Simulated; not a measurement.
# The cost of calculations on B2H4Br2

B2H4Br2 has 8 atoms, and is taken here as neutral and with spin multiplicity 3, which need not be its ground state. A run at the PBE0/def2-TZVPD level (224 basis functions) took 74 s, on 2 threads of an Arm Neoverse V1.

Neighbour distances: B–Br 1.94 to 2.07 Å, B–B 2.01 Å, B–H 1.20 to 1.33 Å. Single point, run with an electronic-structure code. Settings: def2-TZVPD (224 functions); unrestricted. PBE0 took 74 s on 2 threads of an Arm Neoverse V1. Result: energy −5199.57679 hartree.

Another geometry was used too. Neighbour distances: B–Br 1.94 to 2.09 Å, B–B 2.03 Å, B–H 1.20 to 1.33 Å. Single point, run with an electronic-structure code. Settings: def2-SVP (112 functions); unrestricted; no search from other starts. r²SCAN-D4 took 6.3 s on 2 threads of an Arm Neoverse V1. Result: energy −5199.51948 hartree.

The PBE0/def2-TZVPD run was launched with `dft run input.yaml --threads 2 --pin off --max-ram 5220MiB --events-out events.jsonl --progress --plain --runs-dir runs`.

Times are wall-clock times, each measured once on a host shared with other jobs, which makes it rough. The times of the program are those of a development build of December 2026. Unless noted, its times include a search for a lower state from other starts. The results hold for the settings shown, and need not be converged.
